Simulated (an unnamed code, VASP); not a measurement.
# The cost of calculations on Zn2AsP3

The system is a crystal of composition Zn2AsP3. A relaxation of cell and atoms at the r²SCAN+rVV10 level (6 atoms, 6×6×6 k mesh) finished in 5.0 min in the unnamed code, on 2 threads of an AMD EPYC 7R13 (Zen 3).

Starting cell: 6 atoms, space group Cm, edges of 5.624, 5.624 and 7.550 Å, angles of 139.1°, 139.1° and 47.5°, 16.53 Å³ per atom. Relaxation of cell and atoms, computed with the unnamed code. Settings: plane waves to 500 eV with PAW; a 6×6×6 k mesh; no spin polarisation. r²SCAN+rVV10 took 5.0 min on 2 threads of an AMD EPYC 7R13 (Zen 3). Result: relaxed volume 17.04 Å³/atom, no gap.

The cell is the same as at the start above. Single point with forces and stress, computed with VASP 6.6.1. Settings: plane waves to 520 eV with PAW (As, P, Zn); a 6×6×4 k mesh; no spin polarisation; PBEsol. Result: no gap, pressure 0.2 GPa, largest force 0.021 eV/Å.

The r²SCAN+rVV10 run was launched with `dft run input.yaml --threads 2 --pin off --max-ram 29491MiB --backend cpu --events-out ev --progress --plain --runs-dir out`.

Times are wall-clock times, each measured once on a host shared with other jobs, which makes it rough. The unnamed code was a development build of December 2026, and later builds may differ in speed. Results belong to these settings; their convergence is not shown here.
